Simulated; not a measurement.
Timings for CH5AlBO: PBE, CCSD(T) and more

CH5AlBO has 9 atoms, and is taken here with a charge of +1 and with spin multiplicity 1. A run at the CCSD(T)/def2-TZVPP level (205 basis functions) took 64 s, on 2 threads of an Intel Xeon Platinum 8259CL (Cascade Lake).

Neighbour distances include: Al–C 2.30 Å, Al–B 2.17 Å, C–O 1.11 Å, B–H 1.18 to 1.23 Å. No bond of normal length joins CH3AlBO and H2, which come within 2.44 Å. Single points, computed with an electronic-structure code. Settings: def2-TZVPP (205 functions). Hardware for each run: 2 threads of an Intel Xeon Platinum 8259CL (Cascade Lake).

Method     Energy (hartree)  Correlation energy (hartree)  HOMO–LUMO gap (eV)  Wall time  Notes
PBE-D4     −383.01145        –                             –                   3.5 s
r²SCAN-D4  −383.20724        –                             –                   5.5 s
B3LYP-D4   −383.36416        –                             –                   4.7 s
PBE0-D4    −383.03504        –                             4.46                5.0 s
ωB97M-V    −383.24734        –                             –                   13 s
CCSD(T)    −382.60156        −0.63029                      –                   64 s       8 frozen orbitals

With matching settings and hardware, r²SCAN-D4 took about 1.6 times as long as PBE-D4, ωB97M-V about 3.6 times and CCSD(T) about 18 times.

The CCSD(T) run was launched with:
    dft run in.yaml --threads 2 --pin off --events-out ev --progress --plain --max-ram 4352MiB

Each time is the wall time of a single run on a shared host, where other jobs can slow it. The times of the program are those of a development build of December 2026. Unless noted, its times include a search for a lower state from other starts. Results belong to these settings; their convergence is not shown here.
